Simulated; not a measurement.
# C4H12AlBClF at 12 levels of theory: results, times and hardware

C4H12AlBClF has 20 atoms, and is taken here as neutral and with spin multiplicity 1. A run at the CCSD(T)/def2-TZVPP level (438 basis functions) took 19 s, on one NVIDIA H100 GPU and 4 threads of an AMD EPYC 7R13 (Zen 3). Every run below took under a minute.

Neighbour distances include: Al–Cl 2.12 Å, Al–F 1.90 Å, Al–C 1.94 to 2.00 Å, B–F 1.45 Å. The geometry comes from a search for a transition state. Single points, run with an electronic-structure code.

| Method | Basis | Energy (hartree) | Correlation energy (hartree) | HOMO–LUMO gap (eV) | Wall time | Hardware | Notes |
| --- | --- | --- | --- | --- | --- | --- | --- |
| BLYP-D4 | def2-TZVPP (438 functions) | −987.18073 | – | – | 2.9 s | 1 × NVIDIA H100 + 4 threads, AMD EPYC 7R13 (Zen 3) |  |
| PBE-D4 | def2-TZVPP (438 functions) | −986.59086 | – | – | 3.2 s | 1 × NVIDIA H100 + 4 threads, AMD EPYC 7R13 (Zen 3) |  |
| B97M-V | def2-TZVPP (438 functions) | −987.09006 | – | – | 3.2 s | 1 × NVIDIA H100 + 4 threads, AMD EPYC 7R13 (Zen 3) |  |
| r²SCAN-D4 | def2-TZVPP (438 functions) | −987.07206 | – | – | 3.1 s | 1 × NVIDIA H100 + 4 threads, AMD EPYC 7R13 (Zen 3) |  |
| HF | STO-3G (60 functions) | −972.84693 | – | – | 0.35 s | 4 threads, AMD EPYC 7R13 (Zen 3) |  |
| B3LYP-D4 | def2-TZVPP (438 functions) | −987.35918 | – | – | 2.5 s | 1 × NVIDIA H100 + 4 threads, AMD EPYC 7R13 (Zen 3) |  |
| PBE0-D4 | def2-TZVPP (438 functions) | −986.69371 | – | 7.63 | 2.3 s | 1 × NVIDIA H100 + 4 threads, AMD EPYC 7R13 (Zen 3) |  |
| ωB97M-V | def2-TZVPP (438 functions) | −987.10516 | – | – | 3.0 s | 1 × NVIDIA H100 + 4 threads, AMD EPYC 7R13 (Zen 3) |  |
| PBE-QIDH | def2-TZVPP (438 functions) | −986.47744 | – | – | 3.1 s | 1 × NVIDIA H100 + 4 threads, AMD EPYC 7R13 (Zen 3) | 16 frozen orbitals |
| MP2 | def2-QZVPP (842 functions) | −985.78309 | −1.45076 | – | 4.9 s | 1 × NVIDIA H100 + 4 threads, AMD EPYC 7R13 (Zen 3) | 16 frozen orbitals |
| RPA@PBE | def2-TZVPP (438 functions) | −986.46366 | −2.25006 | – | 3.8 s | 1 × NVIDIA H100 + 4 threads, AMD EPYC 7R13 (Zen 3) | 16 frozen orbitals |
| CCSD(T) | def2-TZVPP (438 functions) | −985.78352 | −1.48459 | – | 19 s | 1 × NVIDIA H100 + 4 threads, AMD EPYC 7R13 (Zen 3) | 16 frozen orbitals |

No ratio to PBE-D4/def2-TZVPP is drawn for the higher levels, because of different settings or a GPU on a shared host.

The CCSD(T)/def2-TZVPP run was launched with `dft run in.yaml --threads 4 --pin off --events-out ev --progress --plain --max-ram 41984MiB --backend cuda --devices 0, --max-vram 37GiB`.

Times are wall-clock times, each measured once on a shared host, where other jobs can slow it. Other jobs may have used the GPU too. The times of the program are those of a development build of December 2026. Unless noted, its times include a search for a lower state from other starts. Results belong to these settings; their convergence is not shown here.
